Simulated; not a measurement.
# What PBE and CCSD(T) cost for NaBH2

NaBH2 has 4 atoms, and is taken here with a charge of +1 and with spin multiplicity 2. A run at the CCSD(T)/def2-QZVPP level (175 basis functions) finished in 8.0 s, on 4 threads of an Arm Neoverse V2. Every run below took under a minute.

Neighbour distances: Na–B 2.46 Å, B–H 1.20 Å. Single points, computed with an electronic-structure code. Settings: def2-QZVPP (175 functions); unrestricted.

| Method | Energy (hartree) | Correlation energy (hartree) | Wall time | Hardware | Notes |
| --- | --- | --- | --- | --- | --- |
| BLYP | −188.00957 | – | 7.5 s | 1 thread, Arm Neoverse V2 |  |
| PBE | −187.85516 | – | 7.0 s | 1 thread, Arm Neoverse V2 |  |
| B97M-V | −187.99385 | – | 20 s | 1 thread, Arm Neoverse V2 |  |
| r²SCAN | −187.97832 | – | 14 s | 1 thread, Arm Neoverse V2 |  |
| HF | −187.43156 | – | 3.9 s | 1 thread, Arm Neoverse V2 |  |
| B3LYP | −188.04500 | – | 5.5 s | 1 thread, Arm Neoverse V2 |  |
| PBE0 | −187.88213 | – | 4.6 s | 1 thread, Arm Neoverse V2 |  |
| ωB97M-V | −187.98465 | – | 28 s | 1 thread, Arm Neoverse V2 |  |
| B2PLYP | −187.87962 | – | 8.5 s | 1 thread, Arm Neoverse V2 | 6 frozen orbitals |
| CCSD(T) | −187.53964 | −0.10807 | 8.0 s | 4 threads, Arm Neoverse V2 | 6 frozen orbitals |

No ratio to PBE is drawn for the higher levels, because of different hardware or searches for a lower state.

The CCSD(T) run was launched with `dft run in.yaml --threads 4 --pin off --events-out ev --progress --plain --max-ram 9574MiB`.

Times are wall-clock times, each measured once on a host shared with other jobs, which makes it rough. The times of the program are those of a development build of December 2026. Unless noted, its times include a search for a lower state from other starts. Results belong to these settings; their convergence is not shown here.
